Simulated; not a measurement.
# Timings for Al3Cl3: PBE, PBE0 and more

Al3Cl3 has 6 atoms, and is taken here as neutral and with spin multiplicity 3, which need not be its ground state. A run at the PBE0-D4/def2-TZVP level (222 basis functions) needed 16 s, on 4 threads of an Arm Neoverse V1. Every run below took under a minute.

Neighbour distances: Al–Cl 2.11 to 2.52 Å, Al–Al 2.57 to 2.77 Å. Single points, run with an electronic-structure code. Settings: def2-TZVP (222 functions); unrestricted; no search from other starts. Each run used 4 threads of an Arm Neoverse V1.
- PBE-D4 (started from an earlier run): 6.5 s; energy −2107.13796 hartree
- r²SCAN-D4 (started from an earlier run): 17 s; energy −2107.92751 hartree
- PBE0-D4: 16 s; energy −2107.30730 hartree

No ratio to PBE-D4 is drawn for r²SCAN-D4 or PBE0-D4, because of different settings or a start from an earlier run.

The PBE0-D4 run was launched with `dft run in.yaml --threads 4 --pin off --events-out ev --progress --plain --max-ram 4787MiB`.

Each time is the wall time of a single run on a shared host, where other jobs can slow it. The program was a development build of December 2026, and later builds may differ in speed. The results hold for the settings shown, and need not be converged.
